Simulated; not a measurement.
# Timings for CS2: LDA and r²SCAN

The system is a crystal of composition CS2. A run at the r²SCAN level (12 atoms, 4×4×4 k mesh) needed 11 s, on 2 threads of an Intel Xeon Platinum 8259CL (Cascade Lake).

Starting cell: 12 atoms, space group Pbcn, edges of 4.866, 5.892 and 5.384 Å, angles of 90°, 12.86 Å³ per atom. Relaxation of cell and atoms, computed with an electronic-structure code. Settings: plane waves to 420 eV with PAW; an 8×6×8 k mesh; no spin polarisation. LDA took 15 min on 2 threads of an Arm Neoverse V2. Result: relaxed volume 14.75 Å³/atom, gap 0.18 eV.

Another cell: 12 atoms, space group Pbcn, edges of 4.896, 5.942 and 5.419 Å, angles of 90°, 13.14 Å³ per atom. Single point with forces and stress, run with an electronic-structure code. Settings: plane waves to 500 eV with PAW; a 4×4×4 k mesh; no spin polarisation. r²SCAN took 11 s on 2 threads of an Intel Xeon Platinum 8259CL (Cascade Lake). Result: no gap, pressure 2.2 GPa, largest force 0.626 eV/Å.

The forces show that the atoms are well away from equilibrium.

The r²SCAN run was launched with `dft run input.yaml --threads 2 --pin off --max-ram 5120MiB --backend cpu --events-out ev --progress --plain --runs-dir out`.

Times are wall-clock times, each measured once on a shared host, where other jobs can slow it. The times of the program are those of a development build of December 2026. Gaps are read on the k mesh, which can miss the band edges. The results hold for the settings shown, and need not be converged.
